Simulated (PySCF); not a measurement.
# C4H5ClOSi at 5 levels of theory: results, times and hardware

C4H5ClOSi (SMILES C=C([SiH3])C(Cl)=C=O) has 12 atoms, and is taken here as neutral and with spin multiplicity 1. An NMR calculation at the BHandHLYP/pcSseg-1 level (158 basis functions) finished in 17 s in PySCF, on 1 thread of an Arm Neoverse V1. Every run below took under a minute.

Neighbour distances include: C–Cl 1.75 Å, Si–C 1.89 Å, C–O 1.16 Å, C–C 1.33 to 1.46 Å. NMR calculations, computed with PySCF 2.14.0 (with in-house routines). Settings: pcSseg-1 (158 functions); density fitting. Each one ran with 1 thread of an Arm Neoverse V1.

| Method | Mean C shielding (ppm) | Mean H shielding (ppm) | HOMO–LUMO gap (eV) | Wall time |
| --- | --- | --- | --- | --- |
| KT3 | 54.2 | 26.67 | 2.24 | 25 s |
| PBE | 43.0 | 26.36 | 2.17 | 25 s |
| BHandHLYP | 45.3 | 26.69 | 6.53 | 17 s |
| LC-ωPBE | 49.0 | 26.46 | 9.25 | 31 s |
| WP04 | 29.8 | 27.21 | 3.25 | 17 s |

At the same numerical settings on the same kind of machine, WP04 took about 0.70 times as long as PBE. A ratio under one can come from fewer iterations or a quieter host.

Times are wall-clock times, each measured once on a host shared with other jobs, which makes it rough. The results hold for the settings shown, and need not be converged.
